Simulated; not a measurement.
# SnGeH2O: results and run times by method

SnGeH2O has 5 atoms, and is taken here as neutral and with spin multiplicity 3, which need not be its ground state. A run at the PBE0/def2-TZVPD level (168 basis functions) took 51 s, on 2 threads of an Arm Neoverse V1. Every run below took under a minute.

Neighbour distances include: Sn–Ge 2.93 Å, Sn–O 2.17 Å, Ge–O 1.72 Å, Sn–H 1.79 to 2.03 Å. Single point, computed with an electronic-structure code. Settings: def2-TZVPD (168 functions); unrestricted; core potential. PBE0 took 51 s on 2 threads of an Arm Neoverse V1. Result: energy −2367.32668 hartree.

Another geometry was used too. Neighbour distances include: Sn–Ge 2.93 Å, Sn–O 2.18 Å, Ge–O 1.72 Å, Sn–H 1.79 to 2.01 Å. Single point, computed with an electronic-structure code. Settings: def2-SVP (82 functions); unrestricted; no search from other starts; core potential. r²SCAN-D4 took 4.8 s on 2 threads of an Arm Neoverse V1. Result: energy −2367.34076 hartree.

The PBE0/def2-TZVPD run was launched with `dft run input.yaml --threads 2 --pin off --max-ram 4350MiB --events-out events.jsonl --progress --plain --runs-dir runs`.

Times are wall-clock times, each measured once on a host shared with other jobs, which makes it rough. The program was a development build of December 2026, and later builds may differ in speed. Unless noted, its times include a search for a lower state from other starts. Results belong to these settings; their convergence is not shown here.
